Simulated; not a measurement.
# The cost of calculations on Mo2CN

The system is a crystal of composition Mo2CN. A run at the r²SCAN level (4 atoms, 14×14×8 k mesh) finished in 47 s, on 1 thread of an Intel Xeon Platinum 8581C (Emerald Rapids). Every run below took under a minute.

Cell: 4 atoms, space group Pmm2, edges of 2.810, 2.900 and 5.006 Å, angles of 90°, 10.20 Å³ per atom. Single points with forces, stress and fields on a grid, run with an electronic-structure code. Settings: a 14×14×8 k mesh; no spin polarisation.

| Method | Basis | Gap (eV) | Pressure (GPa) | Largest force (eV/Å) | Wall time | Hardware | Notes |
| --- | --- | --- | --- | --- | --- | --- | --- |
| PBE | PAW, 420 eV | none | 2.2 | 0.051 | 20 s | 1 thread, Intel Xeon Platinum 8581C (Emerald Rapids) | also populations |
| PBEsol | PAW, 420 eV | none | −7.1 | 0.110 | 25 s | 1 thread, Intel Xeon at 2.6 GHz (Ice Lake) | also populations |
| r²SCAN | PAW, 500 eV | none | −0.8 | 0.051 | 47 s | 1 thread, Intel Xeon Platinum 8581C (Emerald Rapids) |  |

No ratio to PBE is drawn for r²SCAN, since the runs differ in settings.

The r²SCAN run was launched with `dft run input.yaml --threads 1 --pin off --max-ram 2560MiB --backend cpu --events-out ev --progress --plain --runs-dir out`.

Times are wall-clock times, each measured once on a host shared with other jobs, which makes it rough. The times of the program are those of a development build of December 2026. The results hold for the settings shown, and need not be converged.
